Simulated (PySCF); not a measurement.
# Timings for C7H14GeO: CAM-B3LYP and PBE0

C7H14GeO (SMILES CC(C)OC1=C[CH2][GeH2][CH2]1) has 23 atoms, and is taken here as neutral and with spin multiplicity 1. An NMR calculation at the PBE0/pcSseg-1 level (247 basis functions) took 61 s in PySCF, on 1 thread of an Arm Neoverse V1. Every run below took under five minutes.

Neighbour distances include: Ge–C 1.97 Å, C–O 1.35 to 1.42 Å, C–C 1.35 to 1.52 Å, Ge–H 1.54 Å. NMR calculations, computed with PySCF 2.14.0 (with in-house routines). Settings: pcSseg-1 (247 functions); density fitting. Each one ran with 1 thread of an Arm Neoverse V1.

| Method | Mean C shielding (ppm) | Mean H shielding (ppm) | HOMO–LUMO gap (eV) | Wall time | Notes |
| --- | --- | --- | --- | --- | --- |
| CAM-B3LYP | 123.2 | 29.12 | 9.49 | 79 s |  |
| PBE0 | 126.3 | 28.96 | 7.19 | 61 s | continuum solvent, methanol |

No ratio is drawn from the two times, since the runs differ in settings.

Each time is the wall time of a single run on a shared host, where other jobs can slow it. The results hold for the settings shown, and need not be converged.
